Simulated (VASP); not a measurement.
Timings for YZn2: PBE, r²SCAN and more

The system is a crystal of composition YZn2. A run at the r²SCAN level (6 atoms, 6×6×6 k mesh) needed 8.4 min in VASP, with 1 MPI rank on an Intel Xeon Platinum 8481C (Sapphire Rapids). Every run below took under ten minutes.

Cell: 6 atoms, space group Fd-3m, edges of 5.426 Å, angles of 60°, 18.83 Å³ per atom. Single points, computed with VASP 6.6.1. Settings: no spin polarisation.

Method  Basis                   k mesh  Gap (eV)  Pressure (GPa)  Wall time  Hardware                                                 Notes
PBE     PAW (Y_sv, Zn), 520 eV  4×4×4   none      1.9             59 s       1 MPI rank, Intel Xeon Platinum 8175M (Skylake)          also fields on a grid
PBEsol  PAW (Y_sv, Zn), 520 eV  5×5×5   none      −2.2            51 s       1 MPI rank, Intel Xeon Platinum 8488C (Sapphire Rapids)
r²SCAN  PAW (Y_sv, Zn), 550 eV  6×6×6   none      0.3             8.4 min    1 MPI rank, Intel Xeon Platinum 8481C (Sapphire Rapids)

No ratio to PBE is drawn for r²SCAN, since the runs differ in hardware and settings. The time of r²SCAN includes a first step with PBE, which took 2.0 min.

Each step of the r²SCAN run was launched with:
    mpirun -np 1 vasp_std > vasp.out

Times are wall-clock times, each measured once on a shared host, where other jobs can slow it. Results belong to these settings; their convergence is not shown here.
